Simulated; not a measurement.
# The cost of calculations on BSiH2Cl2F

BSiH2Cl2F (SMILES F[BH2-][Si+](Cl)Cl) has 7 atoms, and is taken here as neutral and with spin multiplicity 1. A run at the r²SCAN-D4/def2-SVP level (92 basis functions) took 2.7 s, on 1 thread of an Intel Xeon Platinum 8259CL (Cascade Lake). Every run below took under ten seconds.

Neighbour distances: Si–Cl 2.01 to 2.02 Å, B–Si 2.01 Å, B–F 1.42 Å, B–H 1.19 Å. Single points, computed with an electronic-structure code. Each run used 1 thread of an Intel Xeon Platinum 8259CL (Cascade Lake).
- r²SCAN-D4 (def2-SVP, 92 functions; no search from other starts): 2.7 s; energy −1335.25242 hartree, HOMO–LUMO gap 3.11 eV
- HF (STO-3G, 39 functions): 0.38 s; energy −1318.40741 hartree

No cost ratio is given, since the runs differ in settings.

The r²SCAN-D4/def2-SVP run was launched with `dft run input.yaml --threads 1 --pin off --max-ram 2610MiB --events-out events.jsonl --progress --plain --runs-dir runs`.

Times are wall-clock times, each measured once on a host shared with other jobs, which makes it rough. The times of the program are those of a development build of December 2026. Unless noted, its times include a search for a lower state from other starts. Results belong to these settings; their convergence is not shown here.
